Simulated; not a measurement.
# Ti2Ag: results and run times by method

The system is a crystal of composition Ti2Ag. A relaxation of cell and atoms at the r²SCAN level (3 atoms, 13×13×13 k mesh) finished in 2.3 min, on 2 threads of an Intel Xeon at 2.5 GHz (Skylake/Cascade Lake). Every run below took under ten minutes.

Starting cell: 3 atoms, space group I4/mmm, edges of 6.268 Å, angles of 152.8°, 152.8° and 38.8°, 17.10 Å³ per atom. Relaxations of cell and atoms, run with an electronic-structure code. Settings: no spin polarisation.
- BLYP (plane waves to 420 eV with PAW; 13×13×13 mesh): 2.2 min on 2 threads of an Intel Xeon at 2.5 GHz (Skylake/Cascade Lake); relaxed volume 18.09 Å³/atom, no gap
- RPBE (plane waves to 420 eV with PAW; 13×13×13 mesh): 1.7 min on 2 threads of an Intel Xeon at 2.5 GHz (Skylake/Cascade Lake); relaxed volume 17.93 Å³/atom, no gap
- r²SCAN (plane waves to 500 eV with PAW; 13×13×13 mesh): 2.3 min on 2 threads of an Intel Xeon at 2.5 GHz (Skylake/Cascade Lake); relaxed volume 17.08 Å³/atom, no gap
- r²SCAN (plane waves to 500 eV with PAW; 22×22×22 mesh): 7.3 min on 1 thread of a virtual AMD Turin (Zen 5); relaxed volume 17.08 Å³/atom, no gap

No ratio to BLYP is drawn for r²SCAN (13×13×13 mesh) or r²SCAN (22×22×22 mesh), since the runs differ in hardware or settings.

The r²SCAN (13×13×13 mesh) run was launched with `dft run input.yaml --threads 2 --pin off --max-ram 5632MiB --backend cpu --events-out ev --progress --plain --runs-dir out`.

Times are wall-clock times, each measured once on a host shared with other jobs, which makes it rough. The times of the program are those of a development build of December 2026. Results belong to these settings; their convergence is not shown here.
